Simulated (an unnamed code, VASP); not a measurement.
# RhBiTe at 2 levels of theory: results, times and hardware

The system is a crystal of composition RhBiTe. A relaxation of cell and atoms at the r²SCAN+rVV10 level (6 atoms, 6×6×4 k mesh) finished in 82 min in VASP, with 1 MPI rank on an Intel Xeon.

Starting cell: 6 atoms, space group P4/nmm, edges of 4.458, 4.458 and 6.990 Å, angles of 90°, 23.15 Å³ per atom. Relaxation of cell and atoms, run with VASP 6.6.1. Settings: plane waves to 550 eV with PAW (Bi_d, Rh_pv, Te); a 6×6×4 k mesh; no spin polarisation. r²SCAN+rVV10 took 82 min with 1 MPI rank on an Intel Xeon. Result: relaxed volume 23.82 Å³/atom, no gap.

The time of r²SCAN+rVV10 includes a first relaxation with PBE, which took 15 min.

Starting cell: 6 atoms, space group P1, edges of 4.515, 4.630 and 7.219 Å, angles of 91.1°, 89.8° and 89.5°, 25.15 Å³ per atom. Relaxation of cell and atoms, computed with the unnamed code. Settings: plane waves to 420 eV with PAW; a 4×4×4 k mesh; no spin polarisation; PBEsol. Result: relaxed volume 23.54 Å³/atom, no gap.

Each step of the r²SCAN+rVV10 run was launched with `mpirun -np 1 vasp_std > vasp.out`.

Each time is the wall time of a single run on a host shared with other jobs, which makes it rough. The unnamed code was a development build of December 2026. Results belong to these settings; their convergence is not shown here.
